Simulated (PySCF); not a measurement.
# The cost of calculations on C5H8BNO2

C5H8BNO2 (SMILES CN=CC1=[O+][BH2-]OC=C1) has 17 atoms, and is taken here as neutral and with spin multiplicity 1. An NMR calculation at the PBE0/pcSseg-1 level (193 basis functions) took 41 s in PySCF, on 1 thread of an Arm Neoverse V2.

Neighbour distances include: C–O 1.27 to 1.28 Å, C–N 1.27 to 1.44 Å, B–O 1.53 Å, C–C 1.39 to 1.48 Å. NMR calculations, computed with PySCF 2.14.0 (with in-house routines). Settings: pcSseg-1 (193 functions); density fitting. Hardware for each run: 1 thread of an Arm Neoverse V2.

| Method | Mean C shielding (ppm) | Mean H shielding (ppm) | HOMO–LUMO gap (eV) | Wall time | Notes |
| --- | --- | --- | --- | --- | --- |
| PBE0 | 47.1 | 25.98 | 4.39 | 41 s | continuum solvent, chloroform |
| mPW1PW91 | 47.4 | 26.11 | 4.27 | 29 s |  |

No ratio is drawn from the two times, since the runs differ in settings.

Each time is the wall time of a single run on a shared host, where other jobs can slow it. The results hold for the settings shown, and need not be converged.
